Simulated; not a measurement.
# C4H8BrF at 2 levels of theory: results, times and hardware

C4H8BrF (SMILES CC(CF)CBr) has 14 atoms, and is taken here as neutral and with spin multiplicity 1. A run at the r²SCAN-D4/def2-SVP level (142 basis functions) took 1.6 s, on 4 threads of an Arm Neoverse V2.

Neighbour distances: C–Br 1.95 Å, C–F 1.37 Å, C–C 1.52 to 1.53 Å, C–H 1.09 to 1.10 Å. Single points, run with an electronic-structure code. Hardware for each run: 4 threads of an Arm Neoverse V2.

| Method | Basis | Energy (hartree) | Wall time | Notes |
| --- | --- | --- | --- | --- |
| r²SCAN-D4 | def2-SVP (142 functions) | −2830.58817 | 1.6 s | no search from other starts |
| HF | STO-3G (51 functions) | −2796.99845 | 0.16 s |  |

No ratio is drawn from the two times, since the runs differ in settings.

The r²SCAN-D4/def2-SVP run was launched with `dft run input.yaml --threads 4 --pin off --max-ram 7830MiB --events-out events.jsonl --progress --plain --runs-dir runs`.

Each time is the wall time of a single run on a host shared with other jobs, which makes it rough. The program was a development build of December 2026, and later builds may differ in speed. Unless noted, its times include a search for a lower state from other starts. The results hold for the settings shown, and need not be converged.
